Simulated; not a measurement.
# What r²SCAN and CCSD(T) cost for C4H2Cl2O2

C4H2Cl2O2 (SMILES O=C1CC(Cl)=C(Cl)O1) has 10 atoms, and is taken here as neutral and with spin multiplicity 1. A run at the CCSD(T)/def2-SVP level (130 basis functions) needed 29 s, on 2 threads of an Intel Xeon at 2.7 GHz.

Neighbour distances: C–Cl 1.70 to 1.72 Å, C–O 1.19 to 1.39 Å, C–C 1.34 to 1.53 Å, C–H 1.10 Å. Single points, computed with an electronic-structure code. Hardware for each run: 2 threads of an Intel Xeon at 2.7 GHz.

| Method | Basis | Energy (hartree) | Correlation energy (hartree) | Wall time | Notes |
| --- | --- | --- | --- | --- | --- |
| MP2 | def2-TZVPP (298 functions) | −1222.93317 | −1.45545 | 16 s | 16 frozen orbitals |
| CCSD(T) | def2-SVP (130 functions) | −1222.02772 | −1.22536 | 29 s | 16 frozen orbitals |

No ratio is drawn from the two times, since the runs differ in settings.

Another geometry was used too. Neighbour distances: C–Cl 1.69 to 1.70 Å, C–O 1.19 to 1.37 Å, C–C 1.34 to 1.52 Å, C–H 1.09 Å. Single point, run with an electronic-structure code. Settings: def2-SVP (130 functions); no search from other starts. r²SCAN-D4 took 2.2 s on 2 threads of an Intel Xeon at 2.7 GHz. Result: energy −1223.72692 hartree.

The CCSD(T)/def2-SVP run was launched with `dft run input.yaml --threads 2 --pin off --max-ram 4350MiB --events-out events.jsonl --progress --plain --runs-dir runs`.

Each time is the wall time of a single run on a shared host, where other jobs can slow it. The times of the program are those of a development build of December 2026. Unless noted, its times include a search for a lower state from other starts. Results belong to these settings; their convergence is not shown here.
